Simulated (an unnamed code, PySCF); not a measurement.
# How long does PBE0 take for C3H6F?

C3H6F (SMILES C[CH+]CF) has 10 atoms, and is taken here with a charge of +1 and with spin multiplicity 1. An NMR calculation at the PBE0/pcSseg-2 level (228 basis functions) took 15 s in PySCF, on 1 thread of an Arm Neoverse V1.

Neighbour distances: C–F 1.35 Å, C–C 1.42 to 1.44 Å, C–H 1.09 to 1.11 Å. Single points, run with the unnamed code. Each one ran with 2 threads of an Arm Neoverse V2.

| Method | Basis | Energy (hartree) | Notes |
| --- | --- | --- | --- |
| r²SCAN-D4 | def2-SVP (86 functions) | −217.13818 | no search from other starts |
| HF | STO-3G (26 functions) | −213.44819 |  |

Another geometry was used too. Neighbour distances: C–F 1.33 Å, C–C 1.43 to 1.44 Å, C–H 1.10 to 1.13 Å. NMR calculation, run with PySCF 2.14.0 (with in-house routines). Settings: pcSseg-2 (228 functions); density fitting. PBE0 took 15 s on 1 thread of an Arm Neoverse V1. Result: mean C shielding 21.0 ppm, mean H shielding 24.35 ppm, HOMO–LUMO gap 6.51 eV.

The r²SCAN-D4/def2-SVP run was launched with `dft run input.yaml --threads 2 --pin off --max-ram 4350MiB --events-out events.jsonl --progress --plain --runs-dir runs`.

Times are wall-clock times, each measured once on a shared host, where other jobs can slow it. The unnamed code was a development build of December 2026. Results belong to these settings; their convergence is not shown here.
